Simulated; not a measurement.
Timings for BNHS: PBE, CCSD(T) and more

BNHS has 4 atoms, and is taken here as neutral and with spin multiplicity 4, which need not be its ground state. A run at the CCSD(T)/def2-QZVPP level (214 basis functions) took 7.9 min, on 4 threads of an Arm Neoverse N1. Every run below took under ten minutes.

Neighbour distances: N–S 1.59 Å, B–N 1.26 Å, B–H 1.17 Å. Single points, computed with an electronic-structure code.

Method    Basis                       Energy (hartree)  Correlation energy (hartree)  Wall time  Hardware                                            Notes
LDA       cc-pVDZ (51 functions)      −476.08441        –                             2.2 s      1 thread, Arm Neoverse V1                           unrestricted
PBE       cc-pVDZ (51 functions)      −477.91999        –                             4.5 s      1 thread, Arm Neoverse V1                           unrestricted
r²SCAN    cc-pVDZ (51 functions)      −478.12089        –                             11 s       1 thread, Arm Neoverse V1                           unrestricted
HF        cc-pVDZ (51 functions)      −477.06411        –                             2.3 s      1 thread, Arm Neoverse V1                           unrestricted
B3LYP     cc-pVDZ (51 functions)      −478.21248        –                             2.7 s      1 thread, Arm Neoverse V1                           unrestricted
PBE0      cc-pVDZ (51 functions)      −477.95273        –                             2.4 s      1 thread, Arm Neoverse V1                           unrestricted
ωB97M-V   cc-pVDZ (51 functions)      −478.13323        –                             9.0 s      1 thread, Arm Neoverse V1                           unrestricted
B2PLYP    cc-pVDZ (51 functions)      −477.96815        –                             2.9 s      1 thread, Arm Neoverse V1                           7 frozen orbitals; unrestricted
MP2       cc-pVDZ (51 functions)      −477.39154        −0.34345                      3.2 s      1 thread, Arm Neoverse V1                           7 frozen orbitals; restricted open-shell
RPA@PBE   cc-pVDZ (51 functions)      −477.59508        −0.55808                      7.5 s      1 thread, Arm Neoverse V1                           7 frozen orbitals; unrestricted
CCSD(T)   cc-pVDZ (51 functions)      −477.43376        −0.36965                      8.5 s      1 thread, Arm Neoverse V1                           7 frozen orbitals; unrestricted
CCSD(T)   def2-TZVPP (118 functions)  −477.57930        −0.46546                      6.5 s      1 × NVIDIA H100 + 2 threads, AMD EPYC 7R13 (Zen 3)  7 frozen orbitals; unrestricted
CCSD(T)   def2-QZVPP (214 functions)  −477.62627        −0.49644                      7.9 min    4 threads, Arm Neoverse N1                          7 frozen orbitals; unrestricted
CCSDT     STO-3G (20 functions)       −471.77512        −0.12726                      3.8 s      1 thread, Arm Neoverse V1                           7 frozen orbitals; unrestricted; also forces
CCSDT(Q)  cc-pVDZ (51 functions)      −477.43654        −0.37242                      94 s       1 thread, Arm Neoverse V1                           7 frozen orbitals; unrestricted

No ratio to PBE/cc-pVDZ is drawn for the higher levels, because of different hardware or settings or searches for a lower state. CCSDT(Q)/cc-pVDZ lies 2.78 millihartree below CCSD(T)/cc-pVDZ. The T1 diagnostic reaches 0.052, so coupled cluster is less dependable here than usual.

The CCSD(T)/def2-QZVPP run was launched with:
    dft run in.yaml --threads 4 --pin off --events-out ev --progress --plain --max-ram 9574MiB

Each time is the wall time of a single run on a shared host, where other jobs can slow it. Other jobs may have used the GPU too. The program was a development build of December 2026, and later builds may differ in speed. Unless noted, its times include a search for a lower state from other starts. The results hold for the settings shown, and need not be converged.
